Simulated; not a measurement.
# Timings for AlSi2NH7F: PBE, CCSD(T) and more

AlSi2NH7F (SMILES F[SiH2][AlH][NH][SiH3]) has 12 atoms, and is taken here as neutral and with spin multiplicity 1. A run at the CCSD(T)/def2-TZVPP level (286 basis functions) needed 3.2 min, on 4 threads of an Arm Neoverse V2. Every run below took under five minutes.

Neighbour distances include: Al–Si 2.47 Å, Si–F 1.61 Å, Si–N 1.73 Å, Al–N 1.78 Å. Single points, computed with an electronic-structure code. Each one ran with 4 threads of an Arm Neoverse V2.

| Method | Basis | Energy (hartree) | Correlation energy (hartree) | HOMO–LUMO gap (eV) | Dipole (D) | Wall time | Notes |
| --- | --- | --- | --- | --- | --- | --- | --- |
| PBE-D4 | def2-TZVPP (286 functions) | −979.81329 | – | 3.98 | 1.93 | 2.8 s | also forces |
| r²SCAN-D4 | def2-TZVPP (286 functions) | −980.26726 | – | 4.47 | 1.99 | 5.5 s | also forces |
| B3LYP-D4 | def2-TZVPP (286 functions) | −980.51003 | – | 5.55 | 2.05 | 6.0 s | also forces |
| PBE0-D4 | def2-TZVPP (286 functions) | −979.90218 | – | 5.90 | – | 3.6 s |  |
| ωB97X-V | def2-TZVPP (286 functions) | −980.23897 | – | 10.11 | – | 9.5 s |  |
| B2PLYP | def2-TZVPP (286 functions) | −979.96407 | – | – | – | 6.5 s | 17 frozen orbitals |
| MP2 | def2-QZVPP (534 functions) | −978.84771 | −0.85085 | – | – | 24 s | 17 frozen orbitals |
| CCSD(T) | def2-TZVPP (286 functions) | −978.83351 | −0.87014 | – | – | 3.2 min | 17 frozen orbitals |

At the same numerical settings on the same kind of machine, r²SCAN-D4/def2-TZVPP took about 2.0 times as long as PBE-D4/def2-TZVPP, and B3LYP-D4/def2-TZVPP about 2.2 times. No ratio to PBE-D4/def2-TZVPP is drawn for the other higher levels, since the runs differ in settings.

The CCSD(T)/def2-TZVPP run was launched with `dft run in.yaml --threads 4 --pin off --events-out ev --progress --plain --max-ram 10444MiB`.

Times are wall-clock times, each measured once on a host shared with other jobs, which makes it rough. The program was a development build of December 2026, and later builds may differ in speed. Unless noted, its times include a search for a lower state from other starts. Results belong to these settings; their convergence is not shown here.
